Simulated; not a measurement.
# Timings for GeSiH3Br: r²SCAN, PBE0 and more

GeSiH3Br (SMILES [SiH3][Ge][Br]) has 6 atoms, and is taken here as neutral and with spin multiplicity 3, which need not be its ground state. A run at the PBE0/def2-TZVPD level (181 basis functions) needed 9.3 s, on 2 threads of an Intel Xeon Platinum 8259CL (Cascade Lake).

Neighbour distances: Ge–Br 2.38 Å, Ge–Si 2.42 Å, Si–H 1.46 to 1.47 Å. Single points, computed with an electronic-structure code. Settings: unrestricted. Each one ran with 2 threads of an Intel Xeon Platinum 8259CL (Cascade Lake).

| Method | Basis | Energy (hartree) | Wall time | Notes |
| --- | --- | --- | --- | --- |
| r²SCAN-D4 | def2-SVP (97 functions) | −4941.72585 | 2.8 s | no search from other starts |
| HF | STO-3G (48 functions) | −4883.74912 | 0.62 s |  |

No cost ratio is given, since the runs differ in settings.

Another geometry was used too. Neighbour distances: Ge–Br 2.35 Å, Ge–Si 2.48 Å, Si–H 1.50 Å. Single point, run with an electronic-structure code. Settings: def2-TZVPD (181 functions); unrestricted. PBE0 took 9.3 s on 2 threads of an Intel Xeon Platinum 8259CL (Cascade Lake). Result: energy −4941.75630 hartree.

The PBE0/def2-TZVPD run was launched with `dft run input.yaml --threads 2 --pin off --max-ram 4350MiB --events-out events.jsonl --progress --plain --runs-dir runs`.

Times are wall-clock times, each measured once on a shared host, where other jobs can slow it. The times of the program are those of a development build of December 2026. Unless noted, its times include a search for a lower state from other starts. The results hold for the settings shown, and need not be converged.
